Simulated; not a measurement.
# The cost of calculations on Mg2TiAl3S8

The system is a crystal of composition Mg2TiAl3S8. A run at the r²SCAN level (14 atoms, 6×6×6 k mesh) finished in 8.8 min, on 1 thread of an Arm Neoverse V1.

Cell: 14 atoms, space group R-3m, edges of 7.288 Å, angles of 59.9°, 19.53 Å³ per atom. Single points with forces, stress, populations and field gradients, computed with an electronic-structure code. Settings: a 6×6×6 k mesh; spin-polarised. Hardware for each run: 1 thread of an Arm Neoverse V1.

| Method | Basis | Gap (eV) | Pressure (GPa) | Largest force (eV/Å) | Net moment (μB) | Wall time |
| --- | --- | --- | --- | --- | --- | --- |
| PBE | PAW, 420 eV | none | −0.2 | 0.028 | 1.00 | 2.0 min |
| r²SCAN | PAW, 500 eV | 0.40 | −1.3 | 0.146 | 1.00 | 8.8 min |

No ratio is drawn from the two times, since the runs differ in settings.

The r²SCAN run was launched with `dft run input.yaml --threads 1 --pin off --max-ram 2560MiB --backend cpu --events-out ev --progress --plain --runs-dir out`.

Each time is the wall time of a single run on a host shared with other jobs, which makes it rough. The times of the program are those of a development build of December 2026. With spin, its times can include a search for a lower state. Gaps are read on the k mesh, which can miss the band edges. Results belong to these settings; their convergence is not shown here.
